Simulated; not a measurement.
# Timings for CH7AlBNSi: SVWN5, HSE06 and more

CH7AlBNSi has 12 atoms, and is taken here with a charge of +1 and with spin multiplicity 2. A run at the HSE06/cc-pVTZ-DK level (256 basis functions) took 29 s, on 4 threads of an Arm Neoverse V1. Every run below took under five minutes.

Neighbour distances include: Al–Si 2.39 Å, Al–N 1.84 Å, B–Si 2.05 Å, Al–B 2.53 Å. Single point with forces, computed with an electronic-structure code. Settings: aug-pcseg-2 (399 functions); unrestricted. SVWN5 took 63 s on 4 threads of an Arm Neoverse V1. Result: energy −650.30696 hartree.

Another geometry was used too. Neighbour distances include: Al–Si 2.42 Å, Al–N 1.76 Å, B–Si 2.05 Å, Al–B 2.32 Å. The geometry need not be a minimum. Single point, computed with an electronic-structure code. Settings: 6-31G (67 functions); unrestricted. CCSD (no frozen orbitals) took 15 s on 4 threads of an Arm Neoverse V1. Result: energy −651.86989 hartree, correlation energy −0.40266 hartree.

Another geometry was used too. Neighbour distances include: Al–Si 2.29 Å, Al–N 1.87 Å, B–Si 2.05 Å, Al–B 2.52 Å. The geometry need not be a minimum. Single point with forces, run with an electronic-structure code. Settings: cc-pVTZ-DK (256 functions); unrestricted; scalar-relativistic. HSE06 took 29 s on 4 threads of an Arm Neoverse V1. Result: energy −654.23697 hartree.

The HSE06/cc-pVTZ-DK run was launched with `dft run in.yaml --threads 4 --pin off --events-out ev --progress --plain --max-ram 10444MiB`.

Each time is the wall time of a single run on a host shared with other jobs, which makes it rough. The times of the program are those of a development build of December 2026. Unless noted, its times include a search for a lower state from other starts. Results belong to these settings; their convergence is not shown here.
